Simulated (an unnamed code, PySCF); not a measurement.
C2H10BOPSi at 4 levels of theory: results, times and hardware

C2H10BOPSi (SMILES BP[SiH2]OCC) has 16 atoms, and is taken here as neutral and with spin multiplicity 1. An NMR calculation at the HSE06/pcSseg-1 level (166 basis functions) needed 43 s in PySCF, on 1 thread of an Arm Neoverse N1.

Neighbour distances include: Si–P 2.22 Å, Si–O 1.61 Å, B–P 1.83 Å, C–O 1.40 Å. NMR calculations, computed with PySCF 2.14.0 (with in-house routines). Settings: density fitting. Each one ran with 1 thread of an Arm Neoverse N1.

Method   Basis                     Mean C shielding (ppm)  Mean H shielding (ppm)  HOMO–LUMO gap (eV)  Wall time  Notes
HCTH407  IGLO-II (218 functions)   142.7                   27.64                   3.88                68 s       also field gradients and a triplet excitation
HSE06    pcSseg-1 (166 functions)  144.3                   27.31                   5.00                43 s       continuum solvent, dimethylsulfoxide; also field gradients
ωB97X-D  pcSseg-1 (166 functions)  145.3                   27.60                   9.33                45 s

No ratio to HCTH407/IGLO-II is drawn for HSE06/pcSseg-1 or ωB97X-D/pcSseg-1, since the runs differ in settings.

Another geometry was used too. Neighbour distances include: Si–P 2.24 Å, Si–O 1.62 Å, B–P 1.83 Å, C–O 1.40 Å. Single point, computed with the unnamed code. Settings: def2-SVP (142 functions); no search from other starts; r²SCAN-D4 on 4 threads of an Arm Neoverse V1. Result: energy −812.66989 hartree.

The r²SCAN-D4/def2-SVP run was launched with:
    dft run input.yaml --threads 4 --pin off --max-ram 7830MiB --events-out events.jsonl --progress --plain --runs-dir runs

Times are wall-clock times, each measured once on a host shared with other jobs, which makes it rough. The unnamed code was a development build of December 2026. Results belong to these settings; their convergence is not shown here.
